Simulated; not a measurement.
# The cost of calculations on CH6LiSbSi

CH6LiSbSi has 10 atoms, and is taken here as neutral and with spin multiplicity 1. A run at the r²SCAN-D4/def2-SVP level (97 basis functions) finished in 2.1 s, on 2 threads of an Arm Neoverse V2.

Neighbour distances include: Si–Sb 2.40 Å, Li–Sb 2.83 Å, Si–C 1.90 Å, Li–Si 2.66 Å. Single points, computed with an electronic-structure code. Each run used 2 threads of an Arm Neoverse V2.
- r²SCAN-D4 (def2-SVP, 97 functions; no search from other starts; core potential): 2.1 s; energy −578.81351 hartree
- HF (STO-3G, 52 functions): 0.34 s; energy −6585.16912 hartree

No cost ratio is given, since the runs differ in settings.

The r²SCAN-D4/def2-SVP run was launched with `dft run input.yaml --threads 2 --pin off --max-ram 4350MiB --events-out events.jsonl --progress --plain --runs-dir runs`.

Times are wall-clock times, each measured once on a host shared with other jobs, which makes it rough. The times of the program are those of a development build of December 2026. Unless noted, its times include a search for a lower state from other starts. Results belong to these settings; their convergence is not shown here.
